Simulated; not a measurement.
# How long does B3LYP take for C9H9N?

C9H9N (SMILES Cc1c[nH]c2ccccc12) has 19 atoms, and is taken here as neutral and with spin multiplicity 1. A run at the B3LYP-D4/def2-TZVPP level (436 basis functions) needed 9.7 s, on 8 threads of an Arm Neoverse N1.

Neighbour distances: C–N 1.37 Å, C–C 1.36 to 1.49 Å, N–H 1.00 Å, C–H 1.08 to 1.09 Å. Single points, computed with an electronic-structure code. Settings: def2-TZVPP (436 functions). Each run used 8 threads of an Arm Neoverse N1.
- LDA: 4.2 s; energy −399.64535 hartree
- PBE-D4: 6.3 s; energy −402.78907 hartree
- r²SCAN-D4: 13 s; energy −403.05937 hartree
- B3LYP-D4: 9.7 s; energy −403.32573 hartree
- PBE0-D4: 9.9 s; energy −402.82525 hartree
- ωB97M-V: 27 s; energy −403.12354 hartree

At the same numerical settings on the same kind of machine, r²SCAN-D4 took about 2.0 times as long as PBE-D4, and ωB97M-V about 4.2 times.

The B3LYP-D4 run was launched with `dft run input.yaml --threads 8 --pin off --max-ram 22528MiB --backend cpu --events-out ev --progress --plain --runs-dir out`.

Times are wall-clock times, each measured once on a shared host, where other jobs can slow it. The program was a development build of December 2026, and later builds may differ in speed. Unless noted, its times include a search for a lower state from other starts. Results belong to these settings; their convergence is not shown here.
